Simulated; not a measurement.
# How long does CCSD(T) take for C2H5FOS?

C2H5FOS (SMILES CC(O)(F)S) has 10 atoms, and is taken here as neutral and with spin multiplicity 1. A run at the CCSD(T)/def2-TZVPP level (236 basis functions) finished in 1.7 min, on 4 threads of an Arm Neoverse V2.

Neighbour distances include: C–S 1.84 Å, C–F 1.38 Å, C–O 1.37 Å, C–C 1.50 Å. Single points, computed with an electronic-structure code. Hardware for each run: 4 threads of an Arm Neoverse V2.

| Method | Basis | Energy (hartree) | Correlation energy (hartree) | HOMO–LUMO gap (eV) | Dipole (D) | Wall time | Notes |
| --- | --- | --- | --- | --- | --- | --- | --- |
| PBE-D4 | def2-TZVPP (236 functions) | −652.16581 | – | 5.16 | 0.48 | 1.9 s | also forces |
| r²SCAN-D4 | def2-TZVPP (236 functions) | −652.45898 | – | 5.76 | 0.52 | 3.7 s | also forces |
| B3LYP-D4 | def2-TZVPP (236 functions) | −652.63925 | – | 6.91 | 0.58 | 3.2 s | also forces |
| PBE0-D4 | def2-TZVPP (236 functions) | −652.20599 | – | 7.45 | – | 2.1 s |  |
| ωB97X-V | def2-TZVPP (236 functions) | −652.46810 | – | 12.02 | – | 5.5 s |  |
| B2PLYP | def2-TZVPP (236 functions) | −652.30532 | – | – | – | 4.0 s | 9 frozen orbitals |
| MP2 | def2-QZVPP (448 functions) | −651.71625 | −1.09190 | – | – | 16 s | 9 frozen orbitals |
| CCSD(T) | def2-TZVPP (236 functions) | −651.68731 | −1.08562 | – | – | 1.7 min | 9 frozen orbitals |

At the same numerical settings on the same kind of machine, r²SCAN-D4/def2-TZVPP took about 2.0 times as long as PBE-D4/def2-TZVPP, and B3LYP-D4/def2-TZVPP about 1.7 times. No ratio to PBE-D4/def2-TZVPP is drawn for the other higher levels, since the runs differ in settings.

The CCSD(T)/def2-TZVPP run was launched with `dft run in.yaml --threads 4 --pin off --events-out ev --progress --plain --max-ram 10444MiB`.

Each time is the wall time of a single run on a host shared with other jobs, which makes it rough. The program was a development build of December 2026, and later builds may differ in speed. Unless noted, its times include a search for a lower state from other starts. The results hold for the settings shown, and need not be converged.
